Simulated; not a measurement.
# What PBE and HSE06 cost for LiLaO3

The system is a crystal of composition LiLaO3. A run at the HSE06 level (5 atoms, 6×6×6 k mesh) finished in 80 s, on one NVIDIA H100 GPU and 2 threads of an AMD EPYC 7R13 (Zen 3).

Cell: 5 atoms, space group Pm-3m, edges of 3.823 Å, angles of 90°, 11.17 Å³ per atom. Single points with forces and stress, run with an electronic-structure code. Settings: no spin polarisation.

| Method | Basis | k mesh | Gap (eV) | Pressure (GPa) | Wall time | Hardware | Notes |
| --- | --- | --- | --- | --- | --- | --- | --- |
| PBE | PAW, 420 eV | 7×7×7 | none | −2.2 | 0.64 s | 2 threads, AMD EPYC 9R45 (Zen 5) | also fields on a grid |
| PBEsol | PAW, 420 eV | 7×7×7 | none | −8.1 | 1.8 s | 2 threads, Intel Xeon 6975P-C (Granite Rapids) | also bands on a path and band characters |
| r²SCAN | PAW, 500 eV | 7×7×7 | none | −4.9 | 5.6 s | 2 threads, Arm Neoverse V1 | also bands on a path |
| HSE06 | PAW, 420 eV | 6×6×6 | none | −5.7 | 80 s | 1 × NVIDIA H100 + 2 threads, AMD EPYC 7R13 (Zen 3) | also bands on a path |
| PBE0 | PAW, 420 eV | 6×6×6 | none | −5.9 | 99 s | 1 × NVIDIA H100 + 2 threads, AMD EPYC 7R13 (Zen 3) |  |

No ratio to PBE is drawn for r²SCAN, HSE06 or PBE0, since the runs differ in hardware and settings.

The starting cell is the same as above. Relaxations of cell and atoms, computed with an electronic-structure code. Further output: fields on a grid. Settings: a 7×7×7 k mesh; no spin polarisation.

| Method | Basis | Relaxed volume (Å³/atom) | Gap (eV) | Wall time | Hardware |
| --- | --- | --- | --- | --- | --- |
| LDA | PAW, 420 eV | 10.09 | none | 8.5 s | 2 threads, Arm Neoverse V1 |
| r²SCAN | PAW, 500 eV | 10.75 | none | 8.7 s | 2 threads, Arm Neoverse V2 |

No ratio is drawn from the two times, since the runs differ in hardware and settings.

The r²SCAN (relaxation) run was launched with `dft run input.yaml --threads 2 --pin off --max-ram 5632MiB --backend cpu --events-out ev --progress --plain --runs-dir out`.

Each time is the wall time of a single run on a host shared with other jobs, which makes it rough. Other jobs may have used the GPU too. The times of the program are those of a development build of December 2026. Some runs may not have reached the lowest state. The results hold for the settings shown, and need not be converged.
